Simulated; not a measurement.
# What r²SCANh and LC-ωPBE cost for CH4FO2Si

CH4FO2Si (SMILES CO[SiH]([O])F) has 9 atoms, and is taken here as neutral and with spin multiplicity 4, which need not be its ground state. A run at the LC-ωPBE/aug-cc-pVDZ level (155 basis functions) finished in 9.5 s, on 4 threads of an Intel Xeon Platinum 8488C (Sapphire Rapids). Every run below took under a minute.

Neighbour distances include: Si–F 1.59 Å, Si–O 1.61 to 1.65 Å, C–O 1.41 Å, Si–H 1.48 Å. Single points, run with an electronic-structure code. Settings: unrestricted. Each run used 4 threads of an Intel Xeon Platinum 8488C (Sapphire Rapids).
- LC-ωPBE (aug-cc-pVDZ, 155 functions): 9.5 s; energy −579.80505 hartree
- r²SCANh-D3(BJ)-ATM (6-31++G**, 118 functions; also forces): 30 s; energy −579.88310 hartree, dipole 0.64 D

No cost ratio is given, since the runs differ in settings.

The LC-ωPBE/aug-cc-pVDZ run was launched with `dft run in.yaml --threads 4 --pin off --events-out ev --progress --plain --max-ram 10444MiB`.

Times are wall-clock times, each measured once on a shared host, where other jobs can slow it. The times of the program are those of a development build of December 2026. Unless noted, its times include a search for a lower state from other starts. The results hold for the settings shown, and need not be converged.
